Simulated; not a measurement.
# InSiPH5O at 2 levels of theory: results, times and hardware

InSiPH5O has 9 atoms, and is taken here with a charge of +1 and with spin multiplicity 1. A run at the r²SCAN-D4/def2-SVP level (101 basis functions) took 2.8 s, on 2 threads of an Intel Xeon Platinum 8259CL (Cascade Lake).

Neighbour distances include: In–O 2.49 Å, P–O 1.71 Å, Si–O 1.71 Å, P–H 1.42 to 1.43 Å. Single points, run with an electronic-structure code. Each run used 2 threads of an Intel Xeon Platinum 8259CL (Cascade Lake).
- r²SCAN-D4 (def2-SVP, 101 functions; no search from other starts; core potential): 2.8 s; energy −898.74648 hartree, HOMO–LUMO gap 3.99 eV
- HF (STO-3G, 55 functions): 1.1 s; energy −6382.05120 hartree

No cost ratio is given, since the runs differ in settings.

The r²SCAN-D4/def2-SVP run was launched with `dft run input.yaml --threads 2 --pin off --max-ram 4350MiB --events-out events.jsonl --progress --plain --runs-dir runs`.

Times are wall-clock times, each measured once on a shared host, where other jobs can slow it. The program was a development build of December 2026, and later builds may differ in speed. Unless noted, its times include a search for a lower state from other starts. The results hold for the settings shown, and need not be converged.
